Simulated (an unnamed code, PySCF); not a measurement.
# Timings for C5H3ClN2: r²SCAN, CCSD(T) and more

C5H3ClN2 (SMILES N#Cc1ccc(Cl)[nH]1) has 11 atoms, and is taken here as neutral and with spin multiplicity 1. A run at the CCSD(T)/def2-SVP level (131 basis functions) finished in 12 s in the unnamed code, on 2 threads of an AMD EPYC 9R45 (Zen 5).

Neighbour distances include: C–Cl 1.72 Å, C–N 1.18 to 1.39 Å, C–C 1.40 to 1.42 Å, N–H 1.02 Å. Single points, computed with the unnamed code. Each one ran with 2 threads of an AMD EPYC 9R45 (Zen 5).

| Method | Basis | Energy (hartree) | Correlation energy (hartree) | Wall time | Notes |
| --- | --- | --- | --- | --- | --- |
| MP2 | def2-TZVPP (301 functions) | −760.93103 | −1.35912 | 5.7 s | 12 frozen orbitals |
| CCSD(T) | def2-SVP (131 functions) | −760.25464 | −1.17782 | 12 s | 12 frozen orbitals |

No cost ratio is given, since the runs differ in settings.

Another geometry was used too. Neighbour distances include: C–Cl 1.71 Å, C–N 1.15 to 1.37 Å, C–C 1.38 to 1.40 Å, N–H 1.01 Å. NMR calculation with field gradients, run with PySCF 2.14.0 (with in-house routines). Settings: pcSseg-1 (158 functions); density fitting; PBE0. Result: mean C shielding 68.1 ppm, mean H shielding 24.67 ppm, HOMO–LUMO gap 5.92 eV.

Neighbour distances include: C–Cl 1.71 Å, C–N 1.15 to 1.37 Å, C–C 1.38 to 1.40 Å, N–H 1.01 Å. Single point, computed with the unnamed code. Settings: def2-SVP (131 functions); no search from other starts. r²SCAN-D4 took 0.94 s on 2 threads of an AMD EPYC 9R45 (Zen 5). Result: energy −761.44954 hartree, HOMO–LUMO gap 4.35 eV.

The CCSD(T)/def2-SVP run was launched with `dft run input.yaml --threads 2 --pin off --max-ram 5220MiB --events-out events.jsonl --progress --plain --runs-dir runs`.

Times are wall-clock times, each measured once on a host shared with other jobs, which makes it rough. The times of the unnamed code are those of a development build of December 2026. Unless noted, its times include a search for a lower state from other starts. The results hold for the settings shown, and need not be converged.
